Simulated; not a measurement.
# C5H5FN2 at 3 levels of theory: results, times and hardware

C5H5FN2 (SMILES C=Cc1ncc(F)[nH]1) has 13 atoms, and is taken here as neutral and with spin multiplicity 1. A run at the CCSD(T)/def2-SVP level (137 basis functions) took 83 s, on 2 threads of an Intel Xeon at 2.5 GHz (Skylake/Cascade Lake). Every run below took under five minutes.

Neighbour distances include: C–F 1.32 Å, C–N 1.32 to 1.38 Å, C–C 1.34 to 1.45 Å, N–H 1.01 Å. Single points, run with an electronic-structure code. Each run used 2 threads of an Intel Xeon at 2.5 GHz (Skylake/Cascade Lake).

| Method | Basis | Energy (hartree) | Correlation energy (hartree) | Wall time | Notes |
| --- | --- | --- | --- | --- | --- |
| MP2 | def2-TZVPP (318 functions) | −402.13606 | −1.43339 | 36 s | 8 frozen orbitals |
| CCSD(T) | def2-SVP (137 functions) | −401.48025 | −1.23933 | 83 s | 8 frozen orbitals |

No ratio is drawn from the two times, since the runs differ in settings.

Another geometry was used too. Neighbour distances include: C–F 1.33 Å, C–N 1.31 to 1.37 Å, C–C 1.33 to 1.44 Å, N–H 1.01 Å. Single point, run with an electronic-structure code. Settings: def2-SVP (137 functions); no search from other starts. r²SCAN-D4 took 4.8 s on 2 threads of an Intel Xeon at 2.5 GHz (Skylake/Cascade Lake). Result: energy −402.34230 hartree, HOMO–LUMO gap 3.82 eV.

The CCSD(T)/def2-SVP run was launched with `dft run input.yaml --threads 2 --pin off --max-ram 5220MiB --events-out events.jsonl --progress --plain --runs-dir runs`.

Each time is the wall time of a single run on a host shared with other jobs, which makes it rough. The program was a development build of December 2026, and later builds may differ in speed. Unless noted, its times include a search for a lower state from other starts. The results hold for the settings shown, and need not be converged.
